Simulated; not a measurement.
# Ge3Si2 at 4 levels of theory: results, times and hardware

Ge3Si2 has 5 atoms, and is taken here with a charge of +1 and with spin multiplicity 2. A run at the CCSD(T)/def2-SVP level (132 basis functions) finished in 37 s, on 4 threads of an Intel Xeon at 2.6 GHz, building on an earlier run. Every run below took under a minute.

Neighbour distances: Ge–Ge 2.53 Å, Ge–Si 2.38 to 2.39 Å, Si–Si 2.54 Å. Single points, computed with an electronic-structure code. Settings: unrestricted; no search from other starts. Hardware for each run: 4 threads of an Intel Xeon at 2.6 GHz.

| Method | Basis | Energy (hartree) | Correlation energy (hartree) | Wall time | Notes |
| --- | --- | --- | --- | --- | --- |
| PBE-D4 | def2-TZVP (218 functions) | −6808.55445 | – | 3.4 s | started from an earlier run |
| r²SCAN-D4 | def2-TZVP (218 functions) | −6809.66932 | – | 11 s | started from an earlier run |
| PBE0-D4 | def2-TZVP (218 functions) | −6808.73497 | – | 12 s |  |
| CCSD(T) | def2-SVP (132 functions) | −6803.53667 | −0.84750 | 37 s | 37 frozen orbitals; started from an earlier run |

No ratio to PBE-D4/def2-TZVP is drawn for r²SCAN-D4/def2-TZVP, PBE0-D4/def2-TZVP or CCSD(T)/def2-SVP, because of different settings or a start from an earlier run. ⟨S²⟩ of the unrestricted determinant reaches 1.10, against 0.75 for a pure spin state.

The CCSD(T)/def2-SVP run was launched with `dft run in.yaml --threads 4 --pin off --events-out ev --progress --plain --max-ram 4787MiB`.

Each time is the wall time of a single run on a host shared with other jobs, which makes it rough. The program was a development build of December 2026, and later builds may differ in speed. Results belong to these settings; their convergence is not shown here.
